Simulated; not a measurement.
# The cost of calculations on C11H14FN3

C11H14FN3 (SMILES CN(C)c1ccc(F)c(C#N)c1N(C)C) has 29 atoms, and is taken here as neutral and with spin multiplicity 1. A run at the RPA@PBE/def2-SVP level (280 basis functions) finished in 20 s, on 4 threads of an Arm Neoverse V2, building on an earlier run. Every run below took under five minutes.

Neighbour distances: C–F 1.34 Å, C–N 1.17 to 1.46 Å, C–C 1.38 to 1.44 Å, C–H 1.09 to 1.11 Å. Single points, computed with an electronic-structure code. Settings: no search from other starts. Hardware for each run: 4 threads of an Arm Neoverse V2.
- PBE-D4 (def2-SVP, 280 functions; started from an earlier run): 7.0 s; energy −690.34421 hartree, HOMO–LUMO gap 2.80 eV
- r²SCAN-D4 (def2-TZVP, 549 functions; started from an earlier run; also forces): 34 s; energy −691.53705 hartree, HOMO–LUMO gap 3.01 eV, dipole 6.40 D
- HF (aug-cc-pVDZ, 471 functions; also forces): 64 s; energy −687.50135 hartree, dipole 6.65 D
- PBE0-D4 (def2-SVP, 280 functions; started from an earlier run): 13 s; energy −690.39090 hartree, HOMO–LUMO gap 4.62 eV
- MP2 (def2-SVP, 280 functions; 15 frozen orbitals; started from an earlier run): 15 s; energy −689.06811 hartree, correlation energy −2.15691 hartree
- RPA@PBE (def2-SVP, 280 functions; 15 frozen orbitals; started from an earlier run): 20 s; energy −690.14316 hartree, correlation energy −3.35277 hartree

No ratio to PBE-D4/def2-SVP is drawn for the higher levels, because of different settings or a start from an earlier run.

The RPA@PBE/def2-SVP run was launched with `dft run in.yaml --threads 4 --pin off --events-out ev --progress --plain --max-ram 6963MiB`.

Times are wall-clock times, each measured once on a host shared with other jobs, which makes it rough. The times of the program are those of a development build of December 2026. The results hold for the settings shown, and need not be converged.
